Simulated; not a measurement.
# Timings for BaMg2: PBE and r²SCAN

The system is a crystal of composition BaMg2. A run at the r²SCAN level (6 atoms, 6×6×6 k mesh) finished in 14 s, on 1 thread of an Arm Neoverse V2. Every run below took under a minute.

Cell: 6 atoms, space group Fd-3m, edges of 6.616 Å, angles of 60°, 34.13 Å³ per atom. Single points with forces and stress, computed with an electronic-structure code. Settings: a 6×6×6 k mesh; no spin polarisation. Hardware for each run: 1 thread of an Arm Neoverse V2.

| Method | Basis | Gap (eV) | Pressure (GPa) | Wall time | Notes |
| --- | --- | --- | --- | --- | --- |
| PBE | PAW, 420 eV | none | 0.0 | 44 s | also bands on a path, DOS, Bader charges, populations and fields on a grid |
| r²SCAN | PAW, 500 eV | none | 0.1 | 14 s |  |

No cost ratio is given, since the runs differ in settings.

The r²SCAN run was launched with `dft run input.yaml --threads 1 --pin off --max-ram 2560MiB --backend cpu --events-out ev --progress --plain --runs-dir out`.

Each time is the wall time of a single run on a shared host, where other jobs can slow it. The program was a development build of December 2026, and later builds may differ in speed. Results belong to these settings; their convergence is not shown here.
